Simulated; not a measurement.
# How long does r²SCAN take for Ti3Si?

The system is a crystal of composition Ti3Si. A relaxation of cell and atoms at the r²SCAN level (4 atoms, 6×6×4 k mesh) took 38 s, on 1 thread of an Arm Neoverse V1. Every run below took under a minute.

Starting cell: 4 atoms, space group P6/mmm, edges of 4.108, 4.108 and 4.335 Å, angles of 90°, 90° and 120°, 15.84 Å³ per atom. Relaxations of cell and atoms, run with an electronic-structure code. Settings: a 6×6×4 k mesh; no spin polarisation. Hardware for each run: 1 thread of an Arm Neoverse V1.

| Method | Basis | Relaxed volume (Å³/atom) | Gap (eV) | Wall time |
| --- | --- | --- | --- | --- |
| PBE | PAW, 420 eV | 20.12 | none | 17 s |
| r²SCAN | PAW, 500 eV | 19.77 | none | 38 s |

No ratio is drawn from the two times, since the runs differ in settings.

The r²SCAN run was launched with `dft run input.yaml --threads 1 --pin off --max-ram 3072MiB --backend cpu --events-out ev --progress --plain --runs-dir out`.

Times are wall-clock times, each measured once on a shared host, where other jobs can slow it. The times of the program are those of a development build of December 2026. Results belong to these settings; their convergence is not shown here.
